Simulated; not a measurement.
# Cu4In4Se5S3 at 2 levels of theory: results, times and hardware

The system is a periodic cell of composition Cu4In4Se5S3. A run at the HSE06 level (64 atoms, 1×1×1 shifted k mesh) finished in 83 s, on one NVIDIA GB300 GPU and 8 threads of an Arm Neoverse V2.

Cell: 64 atoms, space group P1, edges of 11.313, 11.306 and 11.386 Å, angles of 90°, 22.76 Å³ per atom. Single point with forces, populations and analysis of states, computed with an electronic-structure code. Settings: plane waves to 420 eV with PAW; a 1×1×1 shifted k mesh; no spin polarisation; symmetry off. HSE06 took 83 s on one NVIDIA GB300 GPU and 8 threads of an Arm Neoverse V2. Result: gap 1.94 eV, largest force 0.623 eV/Å.

The forces show that the atoms are well away from equilibrium.

Starting cell: 64 atoms, space group P1, edges of 11.313, 11.313 and 11.386 Å, angles of 90°, 22.77 Å³ per atom. Relaxation of the atoms and part of the cell, computed with an electronic-structure code. Further output: populations. Settings: plane waves to 420 eV with PAW; a 1×1×1 shifted k mesh; no spin polarisation; symmetry off. PBEsol took 15 s on one NVIDIA GB300 GPU and 8 threads of an Arm Neoverse V2. Result: relaxed volume 22.76 Å³/atom, gap 0.92 eV.

The HSE06 run was launched with `dft run in.yaml --threads 8 --pin off --max-ram 118750MiB --runs-dir r --events-out ev --progress --plain --backend cuda --devices 0,`.

Times are wall-clock times, each measured once on a shared host, where other jobs can slow it. Other jobs may have used the GPU too. The program was a development build of December 2026, and later builds may differ in speed. Gaps are read on the k mesh, which can miss the band edges. Results belong to these settings; their convergence is not shown here.
